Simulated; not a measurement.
# Timings for CH4GeSn: HF and r²SCAN

CH4GeSn (SMILES [CH3][Ge]#[SnH]) has 7 atoms, and is taken here as neutral and with spin multiplicity 1. A run at the r²SCAN-D4/def2-SVP level (92 basis functions) needed 2.0 s, on 2 threads of an Intel Xeon at 2.7 GHz. Every run below took under ten seconds.

Neighbour distances: Sn–Ge 2.78 Å, Ge–C 2.04 Å, Sn–H 1.80 Å, C–H 1.09 Å. Single points, computed with an electronic-structure code. Each run used 2 threads of an Intel Xeon at 2.7 GHz.

| Method | Basis | Energy (hartree) | Wall time | Notes |
| --- | --- | --- | --- | --- |
| r²SCAN-D4 | def2-SVP (92 functions) | −2331.49800 | 2.0 s | no search from other starts; core potential |
| HF | STO-3G (54 functions) | −8054.67431 | 0.74 s |  |

No ratio is drawn from the two times, since the runs differ in settings.

The r²SCAN-D4/def2-SVP run was launched with `dft run input.yaml --threads 2 --pin off --max-ram 4350MiB --events-out events.jsonl --progress --plain --runs-dir runs`.

Times are wall-clock times, each measured once on a shared host, where other jobs can slow it. The times of the program are those of a development build of December 2026. Unless noted, its times include a search for a lower state from other starts. Results belong to these settings; their convergence is not shown here.
